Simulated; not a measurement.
# How long does B3LYP take for C2H7BFN?

C2H7BFN has 12 atoms, and is taken here with a charge of +1 and with spin multiplicity 2. A run at the B3LYP/ANO-RCC-VTZP level (248 basis functions) took 18 s, on 4 threads of an Arm Neoverse V1.

Neighbour distances include: C–F 1.37 Å, C–N 1.50 Å, B–N 1.64 Å, C–C 1.49 Å. Single point with forces, run with an electronic-structure code. Settings: ANO-RCC-VTZP (248 functions); unrestricted. B3LYP took 18 s on 4 threads of an Arm Neoverse V1. Result: energy −259.77626 hartree.

Another geometry was used too. Neighbour distances include: C–F 1.54 Å, C–N 1.68 Å, B–N 1.83 Å, C–C 1.67 Å. The geometry need not be a minimum. Single point with forces, run with an electronic-structure code. Settings: aug-cc-pVTZ (391 functions); restricted open-shell. PBEsol-D4 took 34 s on 4 threads of an Arm Neoverse V1. Result: energy −258.21041 hartree.

The B3LYP/ANO-RCC-VTZP run was launched with `dft run in.yaml --threads 4 --pin off --events-out ev --progress --plain --max-ram 10444MiB`.

Each time is the wall time of a single run on a host shared with other jobs, which makes it rough. The program was a development build of December 2026, and later builds may differ in speed. Unless noted, its times include a search for a lower state from other starts. Results belong to these settings; their convergence is not shown here.
